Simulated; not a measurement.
# The cost of calculations on CH9ClGe3

CH9ClGe3 has 14 atoms, and is taken here as neutral and with spin multiplicity 1. A run at the CCSD(T)/def2-TZVPP level (343 basis functions) finished in 12 s, on one NVIDIA H100 GPU and 5 threads of an AMD EPYC 7R13 (Zen 3). Every run below took under a minute.

Neighbour distances include: Ge–Ge 2.43 Å, Ge–Cl 2.19 Å, Ge–C 1.95 Å, Ge–H 1.53 to 1.54 Å. The geometry need not be a minimum. Single points, computed with an electronic-structure code. Each one ran with one NVIDIA H100 GPU and 5 threads of an AMD EPYC 7R13 (Zen 3).

| Method | Basis | Energy (hartree) | Correlation energy (hartree) | HOMO–LUMO gap (eV) | Wall time | Notes |
| --- | --- | --- | --- | --- | --- | --- |
| BLYP-D4 | def2-TZVPP (343 functions) | −6734.97171 | – | – | 8.0 s |  |
| PBE-D4 | def2-TZVPP (343 functions) | −6733.63318 | – | – | 5.0 s |  |
| B97M-V | def2-TZVPP (343 functions) | −6733.55043 | – | – | 4.9 s |  |
| r²SCAN-D4 | def2-TZVPP (343 functions) | −6734.74837 | – | – | 7.0 s |  |
| B3LYP-D4 | def2-TZVPP (343 functions) | −6735.01211 | – | – | 3.6 s |  |
| PBE0-D4 | def2-TZVPP (343 functions) | −6733.84917 | – | 6.99 | 3.7 s |  |
| ωB97M-V | def2-TZVPP (343 functions) | −6734.40851 | – | – | 4.7 s |  |
| PBE-QIDH | def2-TZVPP (343 functions) | −6732.77023 | – | – | 5.5 s | 33 frozen orbitals |
| MP2 | def2-QZVPP (664 functions) | −6730.92049 | −1.97601 | – | 8.0 s | 33 frozen orbitals |
| RPA@PBE | def2-TZVPP (343 functions) | −6730.57941 | −1.88086 | – | 4.5 s | 33 frozen orbitals |
| CCSD(T) | def2-TZVPP (343 functions) | −6730.05674 | −1.25265 | – | 12 s | 33 frozen orbitals |

No ratio to PBE-D4/def2-TZVPP is drawn for the higher levels, because of different settings or a GPU on a shared host.

The CCSD(T)/def2-TZVPP run was launched with `dft run in.yaml --threads 5 --pin off --events-out ev --progress --plain --max-ram 66560MiB --backend cuda --devices 0, --max-vram 37GiB`.

Times are wall-clock times, each measured once on a host shared with other jobs, which makes it rough. Other jobs may have used the GPU too. The program was a development build of December 2026, and later builds may differ in speed. Unless noted, its times include a search for a lower state from other starts. The results hold for the settings shown, and need not be converged.
